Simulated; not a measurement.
# Timings for SnH5F: BLYP and r²SCANh

SnH5F has 7 atoms, and is taken here as neutral and with spin multiplicity 1. A geometry optimisation at the r²SCANh-D4/def2-TZVP level (111 basis functions) finished in 15 s, on 4 threads of an Arm Neoverse N1.

Neighbour distances at the start: Sn–H 1.69 to 1.70 Å, F–H 0.91 Å. No bond of normal length joins SnH4 and HF, which come within 1.92 Å. Geometry optimisation, run with an electronic-structure code. Settings: def2-TZVP (111 functions); core potential. r²SCANh-D4 took 15 s on 4 threads of an Arm Neoverse N1. Result: energy −317.17374 hartree, dipole 2.23 D.

Neighbour distances at the start: Sn–H 1.72 to 1.74 Å, F–H 0.93 Å. No bond of normal length joins SnH4 and HF, which come within 1.86 Å. Geometry optimisation, computed with an electronic-structure code. Settings: def2-SVP (65 functions); core potential. BLYP-D4 took 11 s on 1 thread of an Arm Neoverse V1. Result: energy −316.93556 hartree, dipole 1.49 D.

The r²SCANh-D4/def2-TZVP run was launched with `dft run input.yaml --threads 4 --pin off --max-ram 5120MiB --backend cpu --events-out ev --progress --plain --runs-dir out`.

Times are wall-clock times, each measured once on a host shared with other jobs, which makes it rough. The program was a development build of December 2026, and later builds may differ in speed. Unless noted, its times include a search for a lower state from other starts. The results hold for the settings shown, and need not be converged.
